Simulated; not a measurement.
# TaSi3H9SO3 at 4 levels of theory: results, times and hardware

TaSi3H9SO3 has 17 atoms, and is taken here with a charge of +1 and with spin multiplicity 2. A run at the HSE06-D4/def2-TZVP level (335 basis functions) finished in 30 s, on one NVIDIA H100 GPU and 2 threads of an AMD EPYC 7R13 (Zen 3), building on an earlier run. Every run below took under a minute.

Neighbour distances include: Ta–S 2.19 Å, Ta–Si 3.51 Å, Ta–O 1.90 Å, Si–O 1.68 Å. Single points, run with an electronic-structure code. Settings: def2-TZVP (335 functions); unrestricted; no search from other starts; core potential. Each run used one NVIDIA H100 GPU and 2 threads of an AMD EPYC 7R13 (Zen 3).
- PBE-D4 (started from an earlier run): 18 s; energy −1554.12727 hartree
- HSE06-D4 (started from an earlier run): 30 s; energy −1554.15133 hartree
- PBE0-D4: 19 s; energy −1554.19037 hartree

No ratio to PBE-D4 is drawn for HSE06-D4 or PBE0-D4, because of different settings or a start from an earlier run.

The starting geometry is the same as above. Geometry optimisation, computed with an electronic-structure code. Settings: def2-SVP (191 functions); unrestricted; no search from other starts; core potential. r²SCAN-D4 took 58 s on one NVIDIA H100 GPU and 2 threads of an AMD EPYC 7R13 (Zen 3). Result: energy −1554.05666 hartree.

The HSE06-D4/def2-TZVP run was launched with `dft run in.yaml --threads 2 --pin off --events-out ev --progress --plain --max-ram 32768MiB --backend cuda --devices 0, --max-vram 18GiB`.

Each time is the wall time of a single run on a host shared with other jobs, which makes it rough. Other jobs may have used the GPU too. The program was a development build of December 2026, and later builds may differ in speed. The results hold for the settings shown, and need not be converged.
